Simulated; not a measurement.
# The cost of calculations on C2H6BN

C2H6BN (SMILES BC(C)=N) has 10 atoms, and is taken here as neutral and with spin multiplicity 1. A run at the CCSD(T)/def2-TZVPP level (208 basis functions) finished in 1.7 min, on 2 threads of an Arm Neoverse V1. Every run below took under five minutes.

Neighbour distances include: C–N 1.28 Å, C–C 1.49 Å, B–C 1.55 Å, N–H 1.03 Å. Single points, run with an electronic-structure code. Each run used 2 threads of an Arm Neoverse V1.

| Method | Basis | Energy (hartree) | Correlation energy (hartree) | HOMO–LUMO gap (eV) | Dipole (D) | Wall time | Notes |
| --- | --- | --- | --- | --- | --- | --- | --- |
| BLYP-D4 | def2-TZVPP (208 functions) | −159.37987 | – | 3.08 | – | 2.6 s |  |
| revPBE-D4 | def2-TZVPP (208 functions) | −159.41065 | – | 3.09 | – | 2.4 s |  |
| B97M-V | def2-TZVPP (208 functions) | −159.44040 | – | 3.70 | – | 11 s |  |
| r²SCAN-D4 | def2-TZVPP (208 functions) | −159.33658 | – | 3.57 | 1.45 | 6.0 s | also forces |
| HSE06-D4 | def2-TZVPP (208 functions) | −159.22852 | – | 4.59 | – | 3.4 s |  |
| LC-ωPBE | def2-TZVPP (208 functions) | −159.32214 | – | 10.42 | – | 3.2 s |  |
| PBE0-D4 | def2-TZVPP (208 functions) | −159.23857 | – | 5.38 | – | 3.1 s |  |
| B2PLYP | def2-TZVPP (208 functions) | −159.29169 | – | – | – | 7.0 s | 4 frozen orbitals |
| MP2 | def2-QZVPP (408 functions) | −159.06616 | −0.67899 | – | – | 38 s | 4 frozen orbitals |
| RPA@PBE | def2-TZVPP (208 functions) | −159.41609 | −1.08045 | – | – | 7.0 s | 4 frozen orbitals |
| CCSD(T) | def2-TZVPP (208 functions) | −159.08341 | −0.70383 | – | – | 1.7 min | 4 frozen orbitals |

On like hardware and at like settings, B2PLYP/def2-TZVPP took about 2.7 times as long as BLYP-D4/def2-TZVPP, RPA@PBE/def2-TZVPP about 2.7 times and CCSD(T)/def2-TZVPP about 40 times. No ratio to BLYP-D4/def2-TZVPP is drawn for r²SCAN-D4/def2-TZVPP or MP2/def2-QZVPP, since the runs differ in settings.

The CCSD(T)/def2-TZVPP run was launched with `dft run in.yaml --threads 2 --pin off --events-out ev --progress --plain --max-ram 4352MiB`.

Times are wall-clock times, each measured once on a shared host, where other jobs can slow it. The program was a development build of December 2026, and later builds may differ in speed. Unless noted, its times include a search for a lower state from other starts. The results hold for the settings shown, and need not be converged.
